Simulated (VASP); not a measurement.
# How long does r²SCAN take for Na2TiAlP3O12?

The system is a periodic cell of composition Na2TiAlP3O12. A run at the r²SCAN level (38 atoms, 3×3×3 k mesh) took 9.2 min in VASP, on one NVIDIA H100 GPU and 1 MPI rank on an AMD EPYC 7R13 (Zen 3).

Cell: 38 atoms, space group Cc, edges of 8.612, 8.612 and 8.847 Å, angles of 119.1°, 119.1° and 59.6°, 12.33 Å³ per atom. Single points with forces, stress and field gradients, computed with VASP 6.6.1. Settings: plane waves to 520 eV with PAW (Al, Na_pv, O, P, Ti_sv); a 3×3×3 k mesh; no spin polarisation. Hardware for each run: one NVIDIA H100 GPU and 1 MPI rank on an AMD EPYC 7R13 (Zen 3).
- PBE: 3.6 min; gap 2.59 eV, pressure −0.5 GPa, largest force 0.166 eV/Å
- r²SCAN: 9.2 min; gap 2.96 eV, pressure −6.1 GPa, largest force 0.622 eV/Å

No ratio is drawn from the two times, because of a GPU on a shared host. From PBE to r²SCAN the gap goes from 2.59 to 2.96 eV. The time of r²SCAN includes a first step with PBE, which took 2.9 min.

Each step of the r²SCAN run was launched with `mpirun -np 1 vasp_std > vasp.out`.

Times are wall-clock times, each measured once on a shared host, where other jobs can slow it. Other jobs may have used the GPU too. Gaps are read on the k mesh, which can miss the band edges. Results belong to these settings; their convergence is not shown here.
